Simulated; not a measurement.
# What PBE and CCSD(T) cost for CH5BLiN

CH5BLiN has 9 atoms, and is taken here as neutral and with spin multiplicity 1. A run at the CCSD(T)/def2-TZVPP level (182 basis functions) finished in 54 s, on 2 threads of an Intel Xeon at 2.5 GHz. Every run below took under a minute.

Neighbour distances include: B–N 1.40 Å, B–C 1.59 Å, Li–B 2.22 Å, N–H 1.00 to 1.01 Å. Single points, run with an electronic-structure code. Settings: def2-TZVPP (182 functions). Hardware for each run: 2 threads of an Intel Xeon at 2.5 GHz.

| Method | Energy (hartree) | Correlation energy (hartree) | HOMO–LUMO gap (eV) | Wall time | Notes |
| --- | --- | --- | --- | --- | --- |
| PBE-D4 | −128.09644 | – | – | 3.7 s |  |
| r²SCAN-D4 | −128.20244 | – | – | 6.5 s |  |
| B3LYP-D4 | −128.31108 | – | – | 5.5 s |  |
| PBE0-D4 | −128.11621 | – | 3.30 | 4.9 s |  |
| ωB97M-V | −128.21435 | – | – | 14 s |  |
| CCSD(T) | −128.00106 | −0.59806 | – | 54 s | 3 frozen orbitals |

At the same numerical settings on the same kind of machine, r²SCAN-D4 took about 1.8 times as long as PBE-D4, ωB97M-V about 3.7 times and CCSD(T) about 15 times.

The CCSD(T) run was launched with `dft run in.yaml --threads 2 --pin off --events-out ev --progress --plain --max-ram 4352MiB`.

Each time is the wall time of a single run on a shared host, where other jobs can slow it. The program was a development build of December 2026, and later builds may differ in speed. Unless noted, its times include a search for a lower state from other starts. The results hold for the settings shown, and need not be converged.
